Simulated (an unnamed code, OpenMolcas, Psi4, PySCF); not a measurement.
# YCl3 at 13 levels of theory: results, times and hardware

YCl3 has 4 atoms, and is taken here with a charge of +1 and with spin multiplicity 2. A run at the CCSD(T)/def2-SVP level (85 basis functions) took 5.7 min in Psi4, on 1 thread of an Intel Xeon at 2.5 GHz (Skylake/Cascade Lake).

Neighbour distances: Y–Cl 2.43 Å. Single points, run with Psi4 1.11. Settings: def2-SVP (85 functions); unrestricted; core potential.

| Method | Energy (hartree) | Correlation energy (hartree) | Wall time | Hardware | Notes |
| --- | --- | --- | --- | --- | --- |
| PBE | −1417.81128 | – | 43 s | 1 thread, Intel Xeon at 2.5 GHz (Skylake/Cascade Lake) | also forces |
| r²SCAN | −1418.30026 | – | 76 s | 1 thread, Intel Xeon at 2.5 GHz (Skylake/Cascade Lake) | also forces |
| HF | −1415.82057 | – | 18 s | 1 thread, Intel Xeon at 2.5 GHz (Skylake/Cascade Lake) | also forces |
| HSE06 | −1417.94942 | – | 90 s | 1 thread, Intel Xeon at 2.5 GHz (Skylake/Cascade Lake) | also forces |
| PBE0 | −1417.89198 | – | 44 s | 1 thread, Intel Xeon at 2.5 GHz (Skylake/Cascade Lake) | also forces |
| ωB97M-V | −1418.20474 | – | 2.2 min | 1 thread, Intel Xeon at 2.5 GHz (Skylake/Cascade Lake) |  |
| DSD-PBEP86 | −1417.17152 | – | 22 s | 1 thread, Intel Xeon Platinum 8259CL (Cascade Lake) | 15 frozen orbitals; density fitting for correlation |
| MP2 | −1416.38764 | −0.56708 | 15 s | 1 thread, Intel Xeon at 2.5 GHz (Skylake/Cascade Lake) | 15 frozen orbitals |
| MP3 | −1416.42161 | −0.60104 | 14 s | 1 thread, Intel Xeon Platinum 8259CL (Cascade Lake) | 15 frozen orbitals |
| CCSD | −1416.42361 | −0.60305 | 2.6 min | 1 thread, Intel Xeon at 2.5 GHz (Skylake/Cascade Lake) | 15 frozen orbitals |
| CCSD(T) | −1416.44480 | −0.62423 | 5.7 min | 1 thread, Intel Xeon at 2.5 GHz (Skylake/Cascade Lake) | 15 frozen orbitals |

At the same numerical settings on the same kind of machine, CCSD(T) took about 23 times as long as MP2. No ratio to MP2 is drawn for MP3, since the runs differ in hardware. MP2 gives 91 % of the correlation energy of CCSD(T).

The geometry is the same as above. Single points, computed with PySCF 2.14.0. Settings: def2-SVP (85 functions); unrestricted; core potential.

| Method | Energy (hartree) | Correlation energy (hartree) | Notes |
| --- | --- | --- | --- |
| PBE | −1417.81128 | – |  |
| r²SCAN | −1418.30046 | – |  |
| ωB97M-V | −1418.20475 | – |  |
| B2PLYP | −1417.81026 | – | 15 frozen orbitals |
| CCSD(T) | −1416.44480 | −0.62423 | 15 frozen orbitals |

The geometry is the same as above. Single points, computed with OpenMolcas 26.06. Settings: def2-SVP (85 functions); core potential. Each one ran with 1 thread of an Arm Neoverse V1.

| Method | Energy (hartree) | Notes |
| --- | --- | --- |
| PBE | −1417.81128 | unrestricted |
| r²SCAN | −1418.30050 | unrestricted |
| HF | −1415.82057 | unrestricted |
| B3LYP | −1418.41639 | unrestricted |
| CCSD(T) | −1416.44507 | 15 frozen orbitals; restricted open-shell |

The geometry is the same as above. Single points, computed with the unnamed code. Settings: def2-SVP (85 functions); unrestricted; core potential. Each run used 1 thread of an Arm Neoverse V1.

| Method | Energy (hartree) | Correlation energy (hartree) | Notes |
| --- | --- | --- | --- |
| PBE | −1417.81128 | – |  |
| HF | −1415.84813 | – |  |
| PBE0 | −1417.89198 | – |  |
| B2PLYP | −1417.81026 | – | 15 frozen orbitals |
| MP2 | −1416.38101 | −0.53289 | 15 frozen orbitals |
| CCSD(T) | −1416.44234 | −0.59421 | 15 frozen orbitals |

No ratio to PBE is drawn for the higher levels, because of different settings or searches for a lower state. MP2 gives 90 % of the correlation energy of CCSD(T). The T1 diagnostic reaches 0.045, so coupled cluster is less dependable here than usual.

The CCSD(T) (Psi4) run was launched with `python cl3y_ase.py`.

Times are wall-clock times, each measured once on a host shared with other jobs, which makes it rough. The unnamed code was a development build of December 2026. Results belong to these settings; their convergence is not shown here.
